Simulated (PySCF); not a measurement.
# How long does B3LYP take for C4H6N2?

C4H6N2 (SMILES Cc1c[nH]cn1) has 12 atoms, and is taken here as neutral and with spin multiplicity 1. A run at the B3LYP-D3(BJ)/def2-TZVP level (222 basis functions) needed 8.5 s in PySCF, on 1 thread of an AMD EPYC 7B13 (Zen 3). Every run below took under a minute.

Neighbour distances: C–N 1.31 to 1.37 Å, C–C 1.38 to 1.49 Å, N–H 1.01 Å, C–H 1.09 to 1.10 Å. Single points, computed with PySCF 2.14.0 (with in-house routines). Settings: def2-TZVP (222 functions); density fitting. Hardware for each run: 1 thread of an AMD EPYC 7B13 (Zen 3).

| Method | Energy (hartree) | HOMO–LUMO gap (eV) | Dipole (D) | Wall time |
| --- | --- | --- | --- | --- |
| B3LYP-D3(BJ) | −265.65791 | 6.67 | 3.42 | 8.5 s |
| HSE06 | −265.35022 | 6.34 | 3.42 | 26 s |
| PBE0-D3(BJ) | −265.33576 | 7.12 | 3.42 | 8.6 s |

Times are wall-clock times, each measured once on a host shared with other jobs, which makes it rough. The results hold for the settings shown, and need not be converged.
